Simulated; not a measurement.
# B64N63I at 2 levels of theory: results, times and hardware

The system is a supercell of composition B64N63I. A run at the HSE06 level (128 atoms, 1×1×1 shifted k mesh) finished in 27 s, on one NVIDIA GB300 GPU and 8 threads of an Arm Neoverse V2. Every run below took under a minute.

Cell: 128 atoms, edges of 10.199 Å, angles of 60°, 5.86 Å³ per atom. Single point with forces, populations and analysis of states, computed with an electronic-structure code. Settings: plane waves to 420 eV with PAW; a 1×1×1 shifted k mesh; no spin polarisation; symmetry off. HSE06 took 27 s on one NVIDIA GB300 GPU and 8 threads of an Arm Neoverse V2. Result: gap 1.18 eV, largest force 0.240 eV/Å.

At one k point in this cell, the results of HSE06 may be off.

Starting cell: 128 atoms, edges of 10.199 Å, angles of 60°, 5.86 Å³ per atom. Its atoms' positions may differ from those above. Relaxation of the atoms, computed with an electronic-structure code. Further output: populations. Settings: plane waves to 420 eV with PAW; a 1×1×1 shifted k mesh; no spin polarisation; symmetry off. PBEsol took 12 s on one NVIDIA GB300 GPU and 8 threads of an Arm Neoverse V2. Result: gap 0.82 eV.

The HSE06 run was launched with `dft run in.yaml --threads 8 --pin off --max-ram 118750MiB --runs-dir r --events-out ev --progress --plain --backend cuda --devices 0,`.

Each time is the wall time of a single run on a shared host, where other jobs can slow it. Other jobs may have used the GPU too. The times of the program are those of a development build of December 2026. Gaps lie between the cell's highest filled and lowest empty level on the k mesh. The 1×1×1 mesh is coarse, and a denser one would cost more. The results hold for the settings shown, and need not be converged.
